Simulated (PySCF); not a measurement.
# How long does B3LYP take for C9H12O3?

C9H12O3 (SMILES CC=CC(O)C1(C)C=CC(=O)O1) has 24 atoms, and is taken here as neutral and with spin multiplicity 1. An NMR calculation at the B3LYP/pcSseg-1 level (264 basis functions) needed 1.8 min in PySCF, on 1 thread of an Intel Xeon Platinum 8259CL (Cascade Lake).

Neighbour distances: C–O 1.20 to 1.43 Å, C–C 1.32 to 1.56 Å, O–H 0.97 Å, C–H 1.07 to 1.09 Å. NMR calculations, computed with PySCF 2.14.0 (with in-house routines). Settings: pcSseg-1 (264 functions); density fitting. Each one ran with 1 thread of an Intel Xeon Platinum 8259CL (Cascade Lake).
- PBE: 3.9 min; mean C shielding 74.9 ppm, mean H shielding 28.31 ppm, HOMO–LUMO gap 3.98 eV
- B3LYP: 1.8 min; mean C shielding 73.1 ppm, mean H shielding 28.52 ppm, HOMO–LUMO gap 5.67 eV
- PBE0 (also fields on a grid): 3.5 min; mean C shielding 79.1 ppm, mean H shielding 28.37 ppm, HOMO–LUMO gap 6.11 eV

No ratio to PBE is drawn for B3LYP or PBE0, because of different settings or possibly different loads on the hosts. A busy host probably lengthened the runs of PBE and PBE0.

Each time is the wall time of a single run on a shared host, where other jobs can slow it. Results belong to these settings; their convergence is not shown here.
